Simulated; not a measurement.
# The cost of calculations on Cr3Zn

The system is a crystal of composition Cr3Zn. A relaxation of cell and atoms at the r²SCAN level (4 atoms, 6×6×6 k mesh) finished in 23 s, on 1 thread of a virtual AMD Turin (Zen 5). Every run below took under a minute.

Starting cell: 4 atoms, space group Pm-3m, edges of 3.726 Å, angles of 90°, 12.93 Å³ per atom. Relaxations of cell and atoms, run with an electronic-structure code. Settings: a 6×6×6 k mesh; no spin polarisation.

| Method | Basis | Relaxed volume (Å³/atom) | Gap (eV) | Wall time | Hardware |
| --- | --- | --- | --- | --- | --- |
| PBE | PAW, 420 eV | 12.06 | none | 7.5 s | 1 thread, Arm Neoverse V2 |
| r²SCAN | PAW, 500 eV | 11.77 | none | 23 s | 1 thread, virtual AMD Turin (Zen 5) |

No cost ratio is given, since the runs differ in hardware and settings.

The r²SCAN run was launched with `dft run input.yaml --threads 1 --pin off --max-ram 3072MiB --backend cpu --events-out ev --progress --plain --runs-dir out`.

Each time is the wall time of a single run on a shared host, where other jobs can slow it. The program was a development build of December 2026, and later builds may differ in speed. Results belong to these settings; their convergence is not shown here.
